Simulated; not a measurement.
# What PBE and CCSD(T) cost for GeH4O3

GeH4O3 (SMILES [OH][GeH]([OH])[OH]) has 8 atoms, and is taken here as neutral and with spin multiplicity 1. A run at the CCSD(T)/cc-pVDZ level (89 basis functions) took 34 s, on 1 thread of an Arm Neoverse V1.

Neighbour distances: Ge–O 1.76 to 1.77 Å, Ge–H 1.53 Å, O–H 0.96 Å. Single points, run with an electronic-structure code. Each one ran with 1 thread of an Arm Neoverse V1.

| Method | Basis | Energy (hartree) | Correlation energy (hartree) | HOMO–LUMO gap (eV) | Wall time | Notes |
| --- | --- | --- | --- | --- | --- | --- |
| PBE | cc-pVDZ (89 functions) | −2304.56332 | – | 6.45 | 7.8 s |  |
| SVWN5 | cc-pVDZ (89 functions) | −2300.34543 | – | 6.43 | 5.7 s |  |
| HF | cc-pVDZ (89 functions) | −2302.33696 | – | 17.11 | 5.1 s |  |
| B3LYP | 6-31G* (88 functions) | −2304.89105 | – | 8.58 | 9.6 s |  |
| MP2 | cc-pVDZ (89 functions) | −2303.02024 | −0.68328 | – | 6.0 s | 12 frozen orbitals |
| CCSD(T) | cc-pVDZ (89 functions) | −2303.05670 | −0.71975 | – | 34 s | 12 frozen orbitals |

No ratio to PBE/cc-pVDZ is drawn for B3LYP/6-31G*, MP2/cc-pVDZ or CCSD(T)/cc-pVDZ, since the runs differ in settings. MP2/cc-pVDZ gives 95 % of the correlation energy of CCSD(T)/cc-pVDZ.

Neighbour distances at the start: Ge–O 1.76 to 1.78 Å, Ge–H 1.53 Å, O–H 0.97 Å. Geometry optimisation, run with an electronic-structure code. Settings: def2-mTZVP (120 functions). r²SCAN-D4 took 14 s on 4 threads of an AMD EPYC 9R45 (Zen 5). Result: energy −2305.12601 hartree, dipole 1.49 D.

The CCSD(T)/cc-pVDZ run was launched with `dft run run.yaml --threads 1 --pin off --max-ram 2610MiB --events-out events.jsonl --progress --plain --runs-dir runs`.

Each time is the wall time of a single run on a shared host, where other jobs can slow it. The program was a development build of December 2026, and later builds may differ in speed. Unless noted, its times include a search for a lower state from other starts. Results belong to these settings; their convergence is not shown here.
